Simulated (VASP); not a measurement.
# The cost of calculations on AcP

The system is a crystal of composition AcP. A run at the HSE06 level (2 atoms, 4×4×4 k mesh) finished in 4.9 min in VASP, with 1 MPI rank on an AMD EPYC (Zen 5). Every run below took under ten minutes.

Cell: 2 atoms, space group F-43m, edges of 4.856 Å, angles of 60°, 40.48 Å³ per atom. Single points, run with VASP 6.6.1. Settings: no spin polarisation.

| Method | Basis | k mesh | Gap (eV) | Pressure (GPa) | Wall time | Hardware |
| --- | --- | --- | --- | --- | --- | --- |
| PBE | PAW (Ac, P), 500 eV | 10×10×10 | 1.32 | −0.1 | 32 s | 1 MPI rank, Intel Xeon |
| PBEsol | PAW (Ac, P), 500 eV | 10×10×10 | 1.19 | −1.5 | 30 s | 1 MPI rank, Intel Xeon |
| r²SCAN | PAW (Ac, P), 800 eV | 10×10×10 | 1.68 | 0.1 | 8.3 min | 1 MPI rank, AMD EPYC (Zen 5) |
| HSE06 | PAW (Ac, P), 400 eV | 4×4×4 | 2.00 | −0.3 | 4.9 min | 1 MPI rank, AMD EPYC (Zen 5) |

No ratio to PBE is drawn for r²SCAN or HSE06, since the runs differ in hardware and settings. The times of r²SCAN and HSE06 include a first step with PBE, which took 1.8 min and 9.0 s.

Each step of the HSE06 run was launched with `mpirun -np 1 vasp_std > vasp.out`.

Times are wall-clock times, each measured once on a host shared with other jobs, which makes it rough. Gaps are read on the k mesh, which can miss the band edges. The results hold for the settings shown, and need not be converged.
